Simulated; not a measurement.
# C3H3LiSi at 2 levels of theory: results, times and hardware

C3H3LiSi has 8 atoms, and is taken here as neutral and with spin multiplicity 1. A run at the r²SCAN-D4/def2-SVP level (84 basis functions) took 1.6 s, on 2 threads of an Arm Neoverse V2. Every run below took under ten seconds.

Neighbour distances include: Si–C 1.86 to 1.92 Å, Li–Si 2.48 Å, C–C 1.33 to 1.84 Å, Li–C 2.16 to 2.31 Å. Single points, computed with an electronic-structure code. Each one ran with 2 threads of an Arm Neoverse V2.

| Method | Basis | Energy (hartree) | Wall time | Notes |
| --- | --- | --- | --- | --- |
| r²SCAN-D4 | def2-SVP (84 functions) | −412.61161 | 1.6 s | no search from other starts |
| HF | STO-3G (32 functions) | −406.65741 | 0.10 s |  |

No ratio is drawn from the two times, since the runs differ in settings.

The r²SCAN-D4/def2-SVP run was launched with `dft run input.yaml --threads 2 --pin off --max-ram 4350MiB --events-out events.jsonl --progress --plain --runs-dir runs`.

Each time is the wall time of a single run on a shared host, where other jobs can slow it. The times of the program are those of a development build of December 2026. Unless noted, its times include a search for a lower state from other starts. The results hold for the settings shown, and need not be converged.
